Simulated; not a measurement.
# Timings for AlSi30C32: PBEsol and HSE06

The system is a supercell of composition AlSi30C32. A run at the HSE06 level (63 atoms, 1×1×1 shifted k mesh) finished in 31 s, on one NVIDIA H100 GPU and 4 threads of an AMD EPYC 7R13 (Zen 3). Every run below took under a minute.

Cell: 63 atoms, edges of 8.714 Å, angles of 90°, 10.50 Å³ per atom. Single point with forces, populations, fields on a grid and analysis of states, computed with an electronic-structure code. Settings: plane waves to 420 eV with PAW; a 1×1×1 shifted k mesh; spin-polarised; symmetry off. HSE06 took 31 s on one NVIDIA H100 GPU and 4 threads of an AMD EPYC 7R13 (Zen 3). Result: largest force 0.465 eV/Å.

At one k point in this cell, the results of HSE06 may be off.

Starting cell: 63 atoms, edges of 8.714 Å, angles of 90°, 10.50 Å³ per atom. Its atoms' positions may differ from those above. Relaxation of the atoms, run with an electronic-structure code. Further output: populations. Settings: plane waves to 420 eV with PAW; a 1×1×1 shifted k mesh; spin-polarised; symmetry off. PBEsol took 8.6 s on one NVIDIA H100 GPU and 4 threads of an AMD EPYC 7R13 (Zen 3). Result: gap 0.64 eV, net moment 1.00 μB.

The HSE06 run was launched with `dft run in.yaml --threads 4 --pin off --max-ram 42750MiB --runs-dir r --events-out ev --progress --plain --backend cuda --devices 0, --max-vram 37GiB`.

Each time is the wall time of a single run on a host shared with other jobs, which makes it rough. Other jobs may have used the GPU too. The times of the program are those of a development build of December 2026. With spin, its times can include a search for a lower state. Gaps lie between the cell's highest filled and lowest empty level on the k mesh. The 1×1×1 mesh is coarse, and a denser one would cost more. Some runs may not have reached the lowest state. The results hold for the settings shown, and need not be converged.
